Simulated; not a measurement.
# What PBE and PBE0 cost for Zn2H8O4

Zn2H8O4 has 14 atoms, and is taken here with a charge of +1 and with spin multiplicity 2. A geometry optimisation at the PBE0-D4/def2-TZVP level (268 basis functions) took 4.3 min, on 4 threads of an Arm Neoverse V1.

Neighbour distances at the start: Zn–Zn 2.51 Å, Zn–O 2.12 to 2.22 Å, O–H 0.98 to 1.02 Å. No bond of normal length joins H2O and Zn2H6O3, which come within 1.60 Å. Geometry optimisations, computed with an electronic-structure code. Settings: unrestricted. Each one ran with 4 threads of an Arm Neoverse V1.
- PBE-D4 (def2-SVP, 158 functions): 48 s; energy −3862.70498 hartree
- HF (def2-SVP, 158 functions): 2.3 min; energy −3858.85760 hartree
- PBE0-D4 (def2-TZVP, 268 functions): 4.3 min; energy −3863.65403 hartree

No ratio to PBE-D4/def2-SVP is drawn for PBE0-D4/def2-TZVP, since the runs differ in settings.

The PBE0-D4/def2-TZVP run was launched with `dft run input.yaml --threads 4 --pin off --max-ram 10240MiB --backend cpu --events-out ev --progress --plain --runs-dir out`.

Each time is the wall time of a single run on a host shared with other jobs, which makes it rough. The times of the program are those of a development build of December 2026. Unless noted, its times include a search for a lower state from other starts. The results hold for the settings shown, and need not be converged.
